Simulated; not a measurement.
# BGeSiH6Br at 3 levels of theory: results, times and hardware

BGeSiH6Br (SMILES B[SiH]([GeH3])Br) has 10 atoms, and is taken here as neutral and with spin multiplicity 1. A run at the CCSD(T)/def2-SVP level (126 basis functions) needed 23 s, on 2 threads of an Arm Neoverse V1. Every run below took under a minute.

Neighbour distances include: Si–Br 2.26 Å, Ge–Si 2.41 Å, B–Si 2.00 Å, Ge–H 1.54 Å. Single points, run with an electronic-structure code. Hardware for each run: 2 threads of an Arm Neoverse V1.
- MP2 (def2-TZVPP, 253 functions; 24 frozen orbitals): 9.6 s; energy −4965.68557 hartree, correlation energy −0.75775 hartree
- CCSD(T) (def2-SVP, 126 functions; 24 frozen orbitals): 23 s; energy −4964.92110 hartree, correlation energy −0.70537 hartree

No cost ratio is given, since the runs differ in settings.

Another geometry was used too. Neighbour distances include: Si–Br 2.26 Å, Ge–Si 2.36 Å, B–Si 1.94 Å, Ge–H 1.50 Å. Single point, run with an electronic-structure code. Settings: def2-SVP (126 functions); no search from other starts. r²SCAN-D4 took 2.8 s on 2 threads of an Arm Neoverse V1. Result: energy −4968.36185 hartree, HOMO–LUMO gap 3.16 eV.

The CCSD(T)/def2-SVP run was launched with `dft run input.yaml --threads 2 --pin off --max-ram 5220MiB --events-out events.jsonl --progress --plain --runs-dir runs`.

Times are wall-clock times, each measured once on a host shared with other jobs, which makes it rough. The program was a development build of December 2026, and later builds may differ in speed. Unless noted, its times include a search for a lower state from other starts. The results hold for the settings shown, and need not be converged.
